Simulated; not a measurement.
What PBE and CCSDT(Q) cost for HfHO

HfHO has 3 atoms, and is taken here with a charge of +1 and with spin multiplicity 5, which need not be its ground state. A run at the CCSDT(Q)/def2-TZVPP level (101 basis functions) took 64 s, on one NVIDIA H100 GPU and 2 threads of an AMD EPYC 7R13 (Zen 3). Every run below took under five minutes.

Neighbour distances: Hf–O 2.64 Å, O–H 0.99 Å. Single points, computed with an electronic-structure code. Settings: core potential.

Method    Basis                       Energy (hartree)  Correlation energy (hartree)  Wall time  Hardware                                            Notes
PBE       def2-TZVPP (101 functions)  −123.32502        –                             7.5 s      1 × NVIDIA H100 + 2 threads, AMD EPYC 7R13 (Zen 3)  unrestricted
B97M-V    def2-TZVPP (101 functions)  −123.37887        –                             19 s       1 × NVIDIA H100 + 2 threads, AMD EPYC 7R13 (Zen 3)  unrestricted
r²SCAN    def2-TZVPP (101 functions)  −123.38392        –                             24 s       1 × NVIDIA H100 + 2 threads, AMD EPYC 7R13 (Zen 3)  unrestricted
HF        def2-TZVPP (101 functions)  −122.59678        –                             10 s       1 thread, AMD EPYC 7R13 (Zen 3)                     unrestricted
B3LYP     def2-TZVPP (101 functions)  −123.40858        –                             4.8 s      1 × NVIDIA H100 + 2 threads, AMD EPYC 7R13 (Zen 3)  unrestricted
PBE0      def2-TZVPP (101 functions)  −123.30136        –                             7.0 s      1 × NVIDIA H100 + 2 threads, AMD EPYC 7R13 (Zen 3)  unrestricted
ωB97M-V   def2-TZVPP (101 functions)  −123.28458        –                             10 s       1 × NVIDIA H100 + 2 threads, AMD EPYC 7R13 (Zen 3)  unrestricted
B2PLYP    def2-TZVPP (101 functions)  −123.17505        –                             14 s       1 × NVIDIA H100 + 2 threads, AMD EPYC 7R13 (Zen 3)  5 frozen orbitals; unrestricted
MP2       def2-SVP (51 functions)     −122.76103        −0.27652                      18 s       1 thread, Intel Xeon at 2.6 GHz                     1 frozen orbital; restricted open-shell
RPA@PBE   def2-TZVPP (101 functions)  −122.99868        −0.42572                      16 s       1 × NVIDIA H100 + 2 threads, AMD EPYC 7R13 (Zen 3)  5 frozen orbitals; unrestricted
CCSD(T)   def2-TZVPP (101 functions)  −122.83897        −0.24218                      18 s       1 × NVIDIA H100 + 2 threads, AMD EPYC 7R13 (Zen 3)  5 frozen orbitals; unrestricted
CCSD(T)   def2-QZVPP (168 functions)  −122.86161        −0.26017                      1.7 min    1 × NVIDIA H100 + 2 threads, AMD EPYC 7R13 (Zen 3)  5 frozen orbitals; unrestricted
CCSDT(Q)  def2-TZVPP (101 functions)  −122.83984        −0.24305                      64 s       1 × NVIDIA H100 + 2 threads, AMD EPYC 7R13 (Zen 3)  5 frozen orbitals; unrestricted

No ratio to PBE/def2-TZVPP is drawn for the higher levels, because of different hardware or settings or searches for a lower state. CCSDT(Q)/def2-TZVPP lies 0.87 millihartree below CCSD(T)/def2-TZVPP.

The CCSDT(Q)/def2-TZVPP run was launched with:
    dft run in.yaml --threads 2 --pin off --events-out ev --progress --plain --max-ram 24576MiB --backend cuda --devices 0, --max-vram 18GiB

Times are wall-clock times, each measured once on a host shared with other jobs, which makes it rough. Other jobs may have used the GPU too. The times of the program are those of a development build of December 2026. Unless noted, its times include a search for a lower state from other starts. Results belong to these settings; their convergence is not shown here.
